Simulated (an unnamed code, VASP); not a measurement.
# The cost of calculations on TiTe2

The system is a crystal of composition TiTe2. A relaxation of cell and atoms at the r²SCAN level (6 atoms, 8×8×6 k mesh) finished in 8.4 min in the unnamed code, on 1 thread of an Intel Xeon at 2.5 GHz (Skylake/Cascade Lake).

Starting cell: 6 atoms, space group P4_2/nmc, edges of 4.831, 4.831 and 7.071 Å, angles of 90°, 27.51 Å³ per atom. Relaxation of cell and atoms, run with the unnamed code. Settings: plane waves to 500 eV with PAW; an 8×8×6 k mesh; no spin polarisation. r²SCAN took 8.4 min on 1 thread of an Intel Xeon at 2.5 GHz (Skylake/Cascade Lake). Result: relaxed volume 27.52 Å³/atom, no gap.

Another cell: 6 atoms, space group P4_2/nmc, edges of 4.844, 4.844 and 7.044 Å, angles of 90°, 27.55 Å³ per atom. Single point with forces, stress and fields on a grid, computed with VASP 6.6.1. Settings: plane waves to 520 eV with PAW (Te, Ti_sv); an 8×8×6 k mesh; no spin polarisation; PBE. Result: no gap, pressure 0.0 GPa, largest force 0.008 eV/Å.

The r²SCAN run was launched with `dft run input.yaml --threads 1 --pin off --max-ram 2560MiB --backend cpu --events-out ev --progress --plain --runs-dir out`.

Each time is the wall time of a single run on a shared host, where other jobs can slow it. The unnamed code was a development build of December 2026, and later builds may differ in speed. The results hold for the settings shown, and need not be converged.
